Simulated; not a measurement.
# VHO4: results and run times by method

VHO4 has 6 atoms, and is taken here with a charge of −2 and with spin multiplicity 1. A run at the CCSD(T)/def2-SVPD level (134 basis functions) needed 31 s, on 4 threads of an Arm Neoverse V2, building on an earlier run. Every run below took under five minutes.

Neighbour distances: V–O 1.66 to 1.95 Å, O–H 0.96 Å. Single points, run with an electronic-structure code. Settings: no search from other starts. Each run used 4 threads of an Arm Neoverse V2.

| Method | Basis | Energy (hartree) | Correlation energy (hartree) | HOMO–LUMO gap (eV) | Wall time | Notes |
| --- | --- | --- | --- | --- | --- | --- |
| BLYP-D4 | def2-TZVPD (217 functions) | −1245.82151 | – | 1.71 | 3.0 s | started from an earlier run |
| PBE-D4 | def2-TZVPD (217 functions) | −1245.27460 | – | 1.73 | 2.4 s | started from an earlier run |
| r²SCAN-D4 | def2-mTZVPP (134 functions) | −1245.56725 | – | – | 2.6 s | density fitting; also forces |
| HF | def2-TZVPD (217 functions) | −1242.94009 | – | 8.12 | 2.2 s | started from an earlier run |
| B3LYP-D4 | def2-TZVPD (217 functions) | −1245.78140 | – | 3.18 | 3.9 s | started from an earlier run |
| CAM-B3LYP-D4 | def2-TZVPD (217 functions) | −1245.69202 | – | 5.32 | 4.5 s | started from an earlier run |
| PBE0-D4 | def2-TZVPD (217 functions) | −1245.20711 | – | 3.53 | 3.7 s | started from an earlier run |
| PBE-QIDH | def2-TZVPD (217 functions) | −1245.03730 | – | – | 7.0 s | 9 frozen orbitals; started from an earlier run |
| MP2 | def2-TZVPD (217 functions) | −1244.55771 | −1.61761 | – | 3.8 s | 9 frozen orbitals; started from an earlier run |
| RPA@PBE | def2-TZVPD (217 functions) | −1245.06472 | −2.25139 | – | 6.5 s | 9 frozen orbitals; started from an earlier run |
| CCSD(T) | def2-SVPD (134 functions) | −1243.81180 | −1.35277 | – | 31 s | 9 frozen orbitals; started from an earlier run |

No ratio to PBE-D4/def2-TZVPD is drawn for the higher levels, because of different settings or a start from an earlier run. The highest filled level lies above zero in at least one run, where the extra charge is then held only by the finite basis.

Neighbour distances at the start: V–O 1.69 to 1.98 Å, O–H 0.97 Å. Geometry optimisations, computed with an electronic-structure code. Settings: def2-SVPD (134 functions).

| Method | Energy (hartree) | Correlation energy (hartree) | Wall time | Hardware |
| --- | --- | --- | --- | --- |
| PBE0-D4 | −1244.74796 | – | 78 s | 1 thread, Arm Neoverse V1 |
| MP2 | −1243.83845 | −1.40205 | 1.8 min | 1 thread, Arm Neoverse V2 |

No ratio is drawn from the two times, since the runs differ in hardware.

The CCSD(T)/def2-SVPD run was launched with `dft run in.yaml --threads 4 --pin off --events-out ev --progress --plain --max-ram 3916MiB`.

Times are wall-clock times, each measured once on a shared host, where other jobs can slow it. The program was a development build of December 2026, and later builds may differ in speed. Unless noted, its times include a search for a lower state from other starts. Results belong to these settings; their convergence is not shown here.
